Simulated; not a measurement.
# What r²SCAN and CCSD(T) cost for BHTeOCl

BHTeOCl (SMILES [O-]B(Cl)[TeH]) has 5 atoms, and is taken here with a charge of −1 and with spin multiplicity 1. A run at the CCSD(T)/def2-SVPD level (113 basis functions) needed 26 s, on 2 threads of an Arm Neoverse N1. Every run below took under a minute.

Neighbour distances: B–Te 2.30 Å, B–Cl 1.90 Å, B–O 1.25 Å, Te–H 1.67 Å. Single points, run with an electronic-structure code. Settings: core potential. Hardware for each run: 2 threads of an Arm Neoverse N1.
- PBE0 (def2-TZVPD, 191 functions; also forces): 9.9 s; energy −828.87517 hartree, HOMO–LUMO gap 4.81 eV
- MP2 (def2-TZVPPD, 204 functions; 11 frozen orbitals): 8.1 s; energy −827.84344 hartree, correlation energy −1.00961 hartree
- CCSD(T) (def2-SVPD, 113 functions; 11 frozen orbitals): 26 s; energy −827.17604 hartree, correlation energy −0.61234 hartree

No ratio to PBE0/def2-TZVPD is drawn for MP2/def2-TZVPPD or CCSD(T)/def2-SVPD, since the runs differ in settings.

Another geometry was used too. Neighbour distances: B–Te 2.20 Å, B–Cl 1.96 Å, B–O 1.23 Å, Te–H 1.67 Å. Single point, computed with an electronic-structure code. Settings: def2-SVPD (113 functions); no search from other starts; core potential. r²SCAN-D4 took 3.6 s on 2 threads of an Arm Neoverse N1. Result: energy −828.88540 hartree.

The CCSD(T)/def2-SVPD run was launched with `dft run input.yaml --threads 2 --pin off --max-ram 4350MiB --events-out events.jsonl --progress --plain --runs-dir runs`.

Times are wall-clock times, each measured once on a shared host, where other jobs can slow it. The program was a development build of December 2026, and later builds may differ in speed. Unless noted, its times include a search for a lower state from other starts. The results hold for the settings shown, and need not be converged.
